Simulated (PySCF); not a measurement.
# Timings for GeSi3H10O: KT3, PBE0 and more

GeSi3H10O (SMILES [SiH3][SiH]([SiH3])[O][GeH3]) has 15 atoms, and is taken here as neutral and with spin multiplicity 1. An NMR calculation at the PBE0/pcSseg-1 level (180 basis functions) took 39 s in PySCF, on 1 thread of an Arm Neoverse N1.

Neighbour distances include: Ge–O 1.72 Å, Si–Si 2.31 to 2.32 Å, Si–O 1.65 Å, Ge–H 1.49 to 1.50 Å. NMR calculations, computed with PySCF 2.14.0 (with in-house routines). Settings: density fitting. Each one ran with 1 thread of an Arm Neoverse N1.

| Method | Basis | Mean H shielding (ppm) | HOMO–LUMO gap (eV) | Wall time | Notes |
| --- | --- | --- | --- | --- | --- |
| KT3 | cc-pVDZ (145 functions) | 27.65 | 4.88 | 49 s | also field gradients and a triplet excitation |
| PBE0 | pcSseg-1 (180 functions) | 27.51 | 6.76 | 39 s | also field gradients |
| ωB97X-D | cc-pVDZ (145 functions) | 27.71 | 10.28 | 39 s |  |

No ratio to KT3/cc-pVDZ is drawn for PBE0/pcSseg-1 or ωB97X-D/cc-pVDZ, since the runs differ in settings.

Each time is the wall time of a single run on a host shared with other jobs, which makes it rough. The results hold for the settings shown, and need not be converged.
